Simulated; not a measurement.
# Zn2Br3 at 8 levels of theory: results, times and hardware

Zn2Br3 has 5 atoms, and is taken here as neutral and with spin multiplicity 2. A run at the RPA@PBE/def2-TZVP level (240 basis functions) needed 15 s, on 4 threads of an Arm Neoverse V1, building on an earlier run.

Neighbour distances: Zn–Br 2.27 to 2.57 Å. Single points, run with an electronic-structure code. Settings: unrestricted; no search from other starts. Each one ran with 4 threads of an Arm Neoverse V1.

| Method | Basis | Energy (hartree) | Correlation energy (hartree) | Dipole (D) | Wall time | Notes |
| --- | --- | --- | --- | --- | --- | --- |
| LDA | def2-TZVP (240 functions) | −11264.98449 | – | – | 4.0 s | started from an earlier run |
| PBE-D4 | def2-TZVP (240 functions) | −11279.74650 | – | 3.46 | 9.0 s | started from an earlier run; also forces |
| r²SCAN-D4 | def2-TZVP (240 functions) | −11281.37106 | – | – | 18 s | started from an earlier run |
| HF | STO-3G (90 functions) | −11149.05364 | – | – | 19 s |  |
| PBE0-D4 | def2-TZVP (240 functions) | −11280.05663 | – | – | 18 s | started from an earlier run |
| PBE-QIDH | def2-TZVP (240 functions) | −11278.57450 | – | – | 28 s | 45 frozen orbitals; started from an earlier run |
| MP2 | def2-TZVP (240 functions) | −11274.69311 | −1.62712 | – | 18 s | 45 frozen orbitals; started from an earlier run |
| RPA@PBE | def2-TZVP (240 functions) | −11275.15616 | −2.21867 | – | 15 s | 45 frozen orbitals; started from an earlier run |

No ratio to PBE-D4/def2-TZVP is drawn for the higher levels, since the runs differ in settings. ⟨S²⟩ of the unrestricted determinant reaches 3.70, against 0.75 for a pure spin state.

The RPA@PBE/def2-TZVP run was launched with `dft run in.yaml --threads 4 --pin off --events-out ev --progress --plain --max-ram 4787MiB`.

Each time is the wall time of a single run on a host shared with other jobs, which makes it rough. The times of the program are those of a development build of December 2026. Results belong to these settings; their convergence is not shown here.
